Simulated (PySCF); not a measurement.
# CuSiCl4: results and run times by method

CuSiCl4 has 6 atoms, and is taken here with a charge of +1 and with spin multiplicity 1. A run at the PBE0-D3(BJ)/def2-TZVP level (230 basis functions) finished in 18 s in PySCF, on 1 thread of an Arm Neoverse V2. Every run below took under a minute.

Neighbour distances: Cu–Cl 2.40 Å, Si–Cl 2.00 to 2.10 Å. Single points, run with PySCF 2.14.0 (with in-house routines). Settings: def2-TZVP (230 functions); density fitting. Hardware for each run: 1 thread of an Arm Neoverse V2.

| Method | Energy (hartree) | HOMO–LUMO gap (eV) | Wall time | Notes |
| --- | --- | --- | --- | --- |
| r²SCAN-D3(BJ) | −3770.67989 | 3.13 | 40 s |  |
| PBE0-D3(BJ) | −3769.87991 | 5.72 | 18 s | also fields on a grid |
| ωB97X-D3(BJ) | −3770.85586 | 10.31 | 17 s |  |

No ratio to r²SCAN-D3(BJ) is drawn for PBE0-D3(BJ) or ωB97X-D3(BJ), since the runs differ in settings.

Each time is the wall time of a single run on a shared host, where other jobs can slow it. Results belong to these settings; their convergence is not shown here.
